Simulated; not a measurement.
# How long does CCSD(T) take for C10H18ClHfN?

C10H18ClHfN has 31 atoms, and is taken here as neutral and with spin multiplicity 1. A run at the CCSD(T)/def2-TZVPP level (691 basis functions) needed 5.0 min, on one NVIDIA H100 GPU and 11 threads of an AMD EPYC 7R13 (Zen 3). Every run below took under ten minutes.

Neighbour distances include: Hf–Cl 2.39 Å, Hf–N 2.03 Å, Hf–C 2.24 to 3.11 Å, C–N 1.44 Å. Single points, computed with an electronic-structure code. Settings: core potential. Hardware for each run: one NVIDIA H100 GPU and 11 threads of an AMD EPYC 7R13 (Zen 3).

| Method | Basis | Energy (hartree) | Correlation energy (hartree) | HOMO–LUMO gap (eV) | Dipole (D) | Wall time | Notes |
| --- | --- | --- | --- | --- | --- | --- | --- |
| LDA | def2-TZVPP (691 functions) | −949.49298 | – | 3.37 | – | 2.2 s |  |
| BLYP-D4 | def2-TZVPP (691 functions) | −954.99612 | – | 3.51 | – | 2.2 s |  |
| B97M-V | def2-TZVPP (691 functions) | −955.11710 | – | 3.97 | – | 3.8 s |  |
| r²SCAN-D4 | def2-TZVPP (691 functions) | −954.94406 | – | 3.88 | 2.50 | 3.4 s | also forces |
| HSE06-D4 | def2-TZVPP (691 functions) | −954.48973 | – | 4.77 | – | 3.0 s |  |
| PBE0-D4 | def2-TZVPP (691 functions) | −954.52740 | – | 5.53 | – | 2.4 s |  |
| r²SCANh-D4 | def2-TZVPP (691 functions) | −954.90845 | – | 4.64 | – | 2.8 s |  |
| B2PLYP | def2-TZVPP (691 functions) | −954.56138 | – | – | – | 4.2 s | 16 frozen orbitals |
| MP2 | def2-QZVPP (1318 functions) | −953.56919 | −2.63378 | – | – | 8.5 s | 16 frozen orbitals |
| RPA@PBE | def2-TZVPP (691 functions) | −954.68101 | −3.91740 | – | – | 6.5 s | 16 frozen orbitals |
| CCSD(T) | def2-TZVPP (691 functions) | −953.54519 | −2.64260 | – | – | 5.0 min | 16 frozen orbitals |

No ratio to LDA/def2-TZVPP is drawn for the higher levels, because of different settings or a GPU on a shared host.

The CCSD(T)/def2-TZVPP run was launched with `dft run in.yaml --threads 11 --pin off --events-out ev --progress --plain --max-ram 120832MiB --backend cuda --devices 0, --max-vram 75GiB`.

Times are wall-clock times, each measured once on a shared host, where other jobs can slow it. The program was a development build of December 2026, and later builds may differ in speed. Unless noted, its times include a search for a lower state from other starts. The results hold for the settings shown, and need not be converged.
